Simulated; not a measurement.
The cost of calculations on MnNH2

MnNH2 has 4 atoms, and is taken here with a charge of +1 and with spin multiplicity 8, which need not be its ground state. A run at the CCSDT(Q)/def2-SVP level (55 basis functions) finished in 49 s, on 1 thread of an AMD EPYC 7B13 (Zen 3). Every run below took under a minute.

Neighbour distances: Mn–N 1.81 Å, N–H 1.01 Å. Single points, computed with an electronic-structure code. Settings: def2-SVP (55 functions); unrestricted. Each one ran with 1 thread of an AMD EPYC 7B13 (Zen 3).

Method    Energy (hartree)  Correlation energy (hartree)  Wall time  Notes
PBE       −1206.07143       –                             1.3 s
r²SCAN    −1206.35310       –                             3.0 s
HF        −1204.98884       –                             0.66 s
B3LYP     −1206.41536       –                             2.0 s
PBE0      −1206.12434       –                             2.0 s
ωB97M-V   −1206.29529       –                             7.0 s
PBE-QIDH  −1205.86334       –                             2.3 s      10 frozen orbitals
RPA@PBE   −1205.33496       −0.36905                      1.8 s      10 frozen orbitals
CCSD(T)   −1205.21542       −0.22657                      2.3 s      10 frozen orbitals
CCSDT(Q)  −1205.21606       −0.22721                      49 s       10 frozen orbitals

No ratio to PBE is drawn for the higher levels, because of searches for a lower state. CCSDT(Q) lies 0.64 millihartree below CCSD(T).

The CCSDT(Q) run was launched with:
    dft run in.yaml --threads 1 --pin off --events-out ev --progress --plain --max-ram 2393MiB

Times are wall-clock times, each measured once on a host shared with other jobs, which makes it rough. The times of the program are those of a development build of December 2026. Unless noted, its times include a search for a lower state from other starts. The results hold for the settings shown, and need not be converged.
